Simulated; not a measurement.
# What PBE and PBE0 cost for C10H10Cl4N2Sn

C10H10Cl4N2Sn has 27 atoms, and is taken here with a charge of +1 and with spin multiplicity 2. A run at the PBE0-D4/def2-TZVP level (630 basis functions) finished in 31 s, on one NVIDIA H100 GPU and 2 threads of an AMD EPYC 7R13 (Zen 3). Every run below took under a minute.

Neighbour distances include: Sn–Cl 2.40 to 2.45 Å, Sn–N 2.38 Å, C–N 1.35 Å, C–C 1.40 Å. Single points, computed with an electronic-structure code. Settings: def2-TZVP (630 functions); unrestricted; no search from other starts; density fitting; core potential. Each one ran with one NVIDIA H100 GPU and 2 threads of an AMD EPYC 7R13 (Zen 3).
- LDA (started from an earlier run): 16 s; energy −2541.10395 hartree
- PBE-D4 (started from an earlier run): 19 s; energy −2550.47134 hartree
- PBE0-D4: 31 s; energy −2550.62722 hartree

No ratio to PBE-D4 is drawn for PBE0-D4, since the runs differ in settings. A busy host probably lengthened the runs of LDA and PBE-D4.

The PBE0-D4 run was launched with `dft run in.yaml --threads 2 --pin off --events-out ev --progress --plain --max-ram 32768MiB --backend cuda --devices 0, --max-vram 18GiB`.

Times are wall-clock times, each measured once on a host shared with other jobs, which makes it rough. Other jobs may have used the GPU too. The times of the program are those of a development build of December 2026. Results belong to these settings; their convergence is not shown here.
